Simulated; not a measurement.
# Timings for C7H15NOSi: PBE, PBE0 and more

C7H15NOSi has 25 atoms, and is taken here with a charge of +1 and with spin multiplicity 2. A run at the PBE0-D4/def2-TZVP level (406 basis functions) needed 14 s, on one NVIDIA H100 GPU and 2 threads of an AMD EPYC 7R13 (Zen 3). Every run below took under a minute.

Neighbour distances include: Si–N 1.75 Å, Si–C 1.89 Å, C–O 1.19 Å, C–N 1.21 Å. Single points, run with an electronic-structure code. Settings: def2-TZVP (406 functions); unrestricted; no search from other starts; density fitting. Hardware for each run: one NVIDIA H100 GPU and 2 threads of an AMD EPYC 7R13 (Zen 3).
- PBE-D4 (started from an earlier run): 10 s; energy −694.51057 hartree
- PBE0-D4: 14 s; energy −694.55857 hartree
- r²SCANh-D4 (started from an earlier run): 10 s; energy −694.87475 hartree

No ratio to PBE-D4 is drawn for PBE0-D4 or r²SCANh-D4, because of different settings or a start from an earlier run.

The PBE0-D4 run was launched with `dft run in.yaml --threads 2 --pin off --events-out ev --progress --plain --max-ram 32768MiB --backend cuda --devices 0, --max-vram 18GiB`.

Each time is the wall time of a single run on a shared host, where other jobs can slow it. Other jobs may have used the GPU too. The times of the program are those of a development build of December 2026. Results belong to these settings; their convergence is not shown here.
